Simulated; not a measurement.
# Al2N2H6F2: results and run times by method

Al2N2H6F2 has 12 atoms, and is taken here as neutral and with spin multiplicity 1. A run at the CCSD(T)/def2-SVP level (122 basis functions) needed 20 s, on 2 threads of an Arm Neoverse V1. Every run below took under a minute.

Neighbour distances include: Al–Al 2.84 Å, Al–F 1.67 to 1.87 Å, Al–N 1.78 to 1.97 Å, Al–H 1.57 to 1.58 Å. Single points, run with an electronic-structure code. Hardware for each run: 2 threads of an Arm Neoverse V1.
- MP2 (def2-TZVPP, 292 functions; 14 frozen orbitals): 9.9 s; energy −796.67726 hartree, correlation energy −1.10551 hartree
- CCSD(T) (def2-SVP, 122 functions; 14 frozen orbitals): 20 s; energy −795.92723 hartree, correlation energy −0.91388 hartree

No ratio is drawn from the two times, since the runs differ in settings.

Another geometry was used too. Neighbour distances include: Al–Al 2.73 Å, Al–F 1.65 to 1.85 Å, Al–N 1.77 to 1.99 Å, Al–H 1.51 to 1.52 Å. Single point, run with an electronic-structure code. Settings: def2-SVP (122 functions); no search from other starts. r²SCAN-D4 took 2.9 s on 2 threads of an Arm Neoverse V1. Result: energy −797.35499 hartree, HOMO–LUMO gap 6.01 eV.

The CCSD(T)/def2-SVP run was launched with `dft run input.yaml --threads 2 --pin off --max-ram 5220MiB --events-out events.jsonl --progress --plain --runs-dir runs`.

Times are wall-clock times, each measured once on a host shared with other jobs, which makes it rough. The times of the program are those of a development build of December 2026. Unless noted, its times include a search for a lower state from other starts. The results hold for the settings shown, and need not be converged.
